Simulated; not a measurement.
What PBE and PBE0 cost for Li18

Li18 has 18 atoms, and is taken here with a charge of −1 and with spin multiplicity 2. A run at the PBE0/def2-TZVPD level (306 basis functions) needed 41 s, on 4 threads of an Intel Xeon 6975P-C (Granite Rapids), building on an earlier run. Every run below took under a minute.

Neighbour distances: Li–Li 2.63 to 3.20 Å. Single points, computed with an electronic-structure code. Settings: def2-TZVPD (306 functions); unrestricted; no search from other starts; started from an earlier run. Hardware for each run: 4 threads of an Intel Xeon 6975P-C (Granite Rapids).

Method  Energy (hartree)  Wall time
PBE     −135.10418        9.0 s
PBE0    −135.16818        41 s

No cost ratio is given, because of a start from an earlier run.

The PBE0 run was launched with:
    dft run in.yaml --threads 4 --pin off --events-out ev --progress --plain --max-ram 8704MiB

Times are wall-clock times, each measured once on a host shared with other jobs, which makes it rough. The program was a development build of December 2026, and later builds may differ in speed. Results belong to these settings; their convergence is not shown here.
